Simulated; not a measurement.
# Timings for GeNH6Cl: PBE and B3LYP

GeNH6Cl has 9 atoms, and is taken here as neutral and with spin multiplicity 1. A geometry optimisation at the B3LYP-D4/def2-SVP level (94 basis functions) took 6.9 s, on 2 threads of an AMD EPYC 9R45 (Zen 5). Every run below took under ten seconds.

Neighbour distances at the start: Ge–Cl 2.18 Å, Ge–H 1.53 to 1.54 Å, N–H 1.02 to 1.03 Å. No bond of normal length joins GeH3Cl and NH3, which come within 1.87 Å. Geometry optimisation, run with an electronic-structure code. Settings: def2-SVP (94 functions). B3LYP-D4 took 6.9 s on 2 threads of an AMD EPYC 9R45 (Zen 5). Result: energy −2595.21033 hartree, dipole 2.89 D.

Neighbour distances at the start: Ge–Cl 2.22 Å, Ge–H 1.54 to 1.55 Å, N–H 1.02 to 1.04 Å. No bond of normal length joins GeH3Cl and NH3, which come within 2.57 Å. Geometry optimisation, run with an electronic-structure code. Settings: def2-mTZVP (95 functions). PBE-D4 took 9.7 s on 2 threads of an Arm Neoverse V2. Result: energy −2595.03519 hartree, dipole 2.61 D.

The B3LYP-D4/def2-SVP run was launched with `dft run input.yaml --threads 2 --pin off --max-ram 3072MiB --backend cpu --events-out ev --progress --plain --runs-dir out`.

Times are wall-clock times, each measured once on a shared host, where other jobs can slow it. The times of the program are those of a development build of December 2026. Unless noted, its times include a search for a lower state from other starts. The results hold for the settings shown, and need not be converged.
